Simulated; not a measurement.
# Timings for C3H3B: PBE, CCSD(T) and more

C3H3B (SMILES B=C=C=C) has 7 atoms, and is taken here as neutral and with spin multiplicity 1. A run at the CCSD(T)/def2-TZVPP level (166 basis functions) finished in 18 s, on 2 threads of an Arm Neoverse V2. Every run below took under a minute.

Neighbour distances: C–C 1.28 to 1.31 Å, B–C 1.35 Å, C–H 1.08 Å, B–H 1.17 Å. The geometry need not be a minimum. Single points, computed with an electronic-structure code. Settings: def2-TZVPP (166 functions). Each run used 2 threads of an Arm Neoverse V2.
- PBE-D4: 1.1 s; energy −140.70677 hartree
- r²SCAN-D4: 2.5 s; energy −140.80928 hartree
- B3LYP-D4: 1.6 s; energy −140.91659 hartree
- PBE0-D4: 1.4 s; energy −140.71331 hartree, HOMO–LUMO gap 3.75 eV
- ωB97M-V: 4.9 s; energy −140.82917 hartree
- CCSD(T) (4 frozen orbitals): 18 s; energy −140.55850 hartree, correlation energy −0.60364 hartree

At the same numerical settings on the same kind of machine, r²SCAN-D4 took about 2.2 times as long as PBE-D4, ωB97M-V about 4.4 times and CCSD(T) about 16 times.

The CCSD(T) run was launched with `dft run in.yaml --threads 2 --pin off --events-out ev --progress --plain --max-ram 4352MiB`.

Times are wall-clock times, each measured once on a shared host, where other jobs can slow it. The times of the program are those of a development build of December 2026. Unless noted, its times include a search for a lower state from other starts. Results belong to these settings; their convergence is not shown here.
